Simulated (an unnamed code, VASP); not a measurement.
# What r²SCAN cost for Au2Ag

The system is a crystal of composition Au2Ag. A relaxation of cell and atoms at the r²SCAN level (6 atoms, 8×8×8 k mesh) needed 2.9 min in the unnamed code, on 1 thread of an AMD EPYC 9R45 (Zen 5).

Starting cell: 6 atoms, space group Immm, edges of 5.043 Å, angles of 80.4°, 70.5° and 60°, 17.45 Å³ per atom. Relaxation of cell and atoms, run with the unnamed code. Further output: fields on a grid. Settings: plane waves to 500 eV with PAW; an 8×8×8 k mesh; no spin polarisation. r²SCAN took 2.9 min on 1 thread of an AMD EPYC 9R45 (Zen 5). Result: relaxed volume 17.44 Å³/atom, no gap.

Starting cell: 3 atoms, space group Immm, edges of 5.081 Å, angles of 148.4°, 127.5° and 62.5°, 17.98 Å³ per atom. Relaxation of cell and atoms, run with VASP 6.6.1. Settings: plane waves to 600 eV with PAW (Ag, Au); an 8×8×8 k mesh; no spin polarisation; PBE. Result: relaxed volume 17.88 Å³/atom, no gap.

The r²SCAN run was launched with `dft run input.yaml --threads 1 --pin off --max-ram 2560MiB --backend cpu --events-out ev --progress --plain --runs-dir out`.

Each time is the wall time of a single run on a host shared with other jobs, which makes it rough. The unnamed code was a development build of December 2026, and later builds may differ in speed. The results hold for the settings shown, and need not be converged.
